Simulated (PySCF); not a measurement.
# Timings for C4H12Ce: revPBE, B3LYP and more

C4H12Ce has 17 atoms, and is taken here as neutral and with spin multiplicity 1. A run at the B3LYP level (146 basis functions) needed 8.1 s in PySCF, on 4 threads of an Arm Neoverse V1, building on an earlier run. Every run below took under ten seconds.

Neighbour distances: Ce–C 2.40 Å, C–H 1.11 Å. Single points with forces, run with PySCF 2.14.0. Settings: Ce lcecp-2-SVP with ECP46, C def2-SVP, H def2-SVP (146 functions); density fitting; started from an earlier run. Each run used 4 threads of an Arm Neoverse V1.
- revPBE: 8.4 s; energy −198.05541 hartree, HOMO–LUMO gap 4.12 eV
- HF: 3.8 s; energy −196.33812 hartree, HOMO–LUMO gap 11.54 eV
- B3LYP: 8.1 s; energy −198.07305 hartree, HOMO–LUMO gap 5.72 eV
- PBE0: 8.4 s; energy −197.84161 hartree, HOMO–LUMO gap 6.15 eV

No ratio to revPBE is drawn for B3LYP or PBE0, because of a start from an earlier run.

The B3LYP run was launched with `OMP_NUM_THREADS=4 python run.py`.

Each time is the wall time of a single run on a shared host, where other jobs can slow it. Results belong to these settings; their convergence is not shown here.
